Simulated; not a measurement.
# How long does CCSD(T) take for NaAlHSOBr?

NaAlHSOBr has 6 atoms, and is taken here as neutral and with spin multiplicity 1. A run at the CCSD(T)/def2-SVP level (102 basis functions) finished in 39 s, on 2 threads of an AMD EPYC (Zen 3). Every run below took under a minute.

Neighbour distances include: Al–Br 2.37 Å, Na–Br 2.87 Å, Al–S 2.09 Å, Na–S 2.58 Å. Single points, run with an electronic-structure code. Each run used 2 threads of an AMD EPYC (Zen 3).

| Method | Basis | Energy (hartree) | Correlation energy (hartree) | HOMO–LUMO gap (eV) | Dipole (D) | Wall time | Notes |
| --- | --- | --- | --- | --- | --- | --- | --- |
| PBE0 | def2-TZVPD (230 functions) | −3452.46433 | – | 4.99 | 5.65 | 33 s | also forces |
| MP2 | def2-TZVPP (209 functions) | −3450.40265 | −0.93139 | – | – | 26 s | 21 frozen orbitals |
| CCSD(T) | def2-SVP (102 functions) | −3449.41858 | −0.64073 | – | – | 39 s | 21 frozen orbitals |

No ratio to PBE0/def2-TZVPD is drawn for MP2/def2-TZVPP or CCSD(T)/def2-SVP, since the runs differ in settings.

Another geometry was used too. Neighbour distances include: Al–Br 2.35 Å, Na–Br 2.87 Å, Al–S 2.12 Å, Na–S 2.55 Å. Single point, computed with an electronic-structure code. Settings: def2-SVP (102 functions); no search from other starts. r²SCAN-D4 took 7.2 s on 2 threads of an AMD EPYC (Zen 3). Result: energy −3452.38096 hartree.

The CCSD(T)/def2-SVP run was launched with `dft run input.yaml --threads 2 --pin off --max-ram 4350MiB --events-out events.jsonl --progress --plain --runs-dir runs`.

Each time is the wall time of a single run on a host shared with other jobs, which makes it rough. The times of the program are those of a development build of December 2026. Unless noted, its times include a search for a lower state from other starts. The results hold for the settings shown, and need not be converged.
